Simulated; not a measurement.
# Timings for Al2Cl2F4: r²SCAN, PBE0 and more

Al2Cl2F4 has 8 atoms, and is taken here as neutral and with spin multiplicity 1. A geometry optimisation at the PBE0-D4/def2-TZVP level (272 basis functions) took 50 s, on 4 threads of an Arm Neoverse V1.

Neighbour distances: Al–Cl 2.17 Å, Al–Al 2.92 Å, Al–F 1.64 Å. Single points, computed with an electronic-structure code. Each one ran with 2 threads of an Arm Neoverse V1.
- r²SCAN-D4 (def2-SVP, 128 functions; no search from other starts): 3.6 s; energy −1804.08890 hartree, HOMO–LUMO gap 8.93 eV
- HF (STO-3G, 56 functions): 0.34 s; energy −1779.76235 hartree

No ratio is drawn from the two times, since the runs differ in settings.

The starting geometry is the same as above. Geometry optimisation, computed with an electronic-structure code. Settings: def2-TZVP (272 functions). PBE0-D4 took 50 s on 4 threads of an Arm Neoverse V1. Result: energy −1804.45690 hartree.

The PBE0-D4/def2-TZVP run was launched with `dft run in.yaml --threads 4 --pin off --events-out ev --progress --plain --max-ram 11315MiB`.

Each time is the wall time of a single run on a host shared with other jobs, which makes it rough. The program was a development build of December 2026, and later builds may differ in speed. Unless noted, its times include a search for a lower state from other starts. The results hold for the settings shown, and need not be converged.
